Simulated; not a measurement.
C5H8NS at 3 levels of theory: results, times and hardware

C5H8NS (SMILES [NH3+]Cc1cccs1) has 15 atoms, and is taken here with a charge of +1 and with spin multiplicity 1. A run at the CCSD(T)/def2-SVP level (142 basis functions) finished in 27 s, on 4 threads of an Arm Neoverse V1.

Neighbour distances include: C–S 1.72 to 1.74 Å, C–N 1.54 Å, C–C 1.38 to 1.48 Å, N–H 1.03 Å. Single points, run with an electronic-structure code. Hardware for each run: 4 threads of an Arm Neoverse V1.

Method   Basis                       Energy (hartree)  Correlation energy (hartree)  Wall time  Notes
MP2      def2-TZVPP (340 functions)  −647.03531        −1.19279                      11 s       11 frozen orbitals
CCSD(T)  def2-SVP (142 functions)    −646.49236        −1.06616                      27 s       11 frozen orbitals

No cost ratio is given, since the runs differ in settings.

Another geometry was used too. Neighbour distances include: C–S 1.71 to 1.74 Å, C–N 1.51 Å, C–C 1.36 to 1.48 Å, N–H 1.03 Å. Single point, computed with an electronic-structure code. Settings: def2-SVP (142 functions); no search from other starts. r²SCAN-D4 took 2.0 s on 4 threads of an Arm Neoverse V1. Result: energy −647.55682 hartree.

The CCSD(T)/def2-SVP run was launched with:
    dft run input.yaml --threads 4 --pin off --max-ram 7830MiB --events-out events.jsonl --progress --plain --runs-dir runs

Times are wall-clock times, each measured once on a host shared with other jobs, which makes it rough. The times of the program are those of a development build of December 2026. Unless noted, its times include a search for a lower state from other starts. The results hold for the settings shown, and need not be converged.
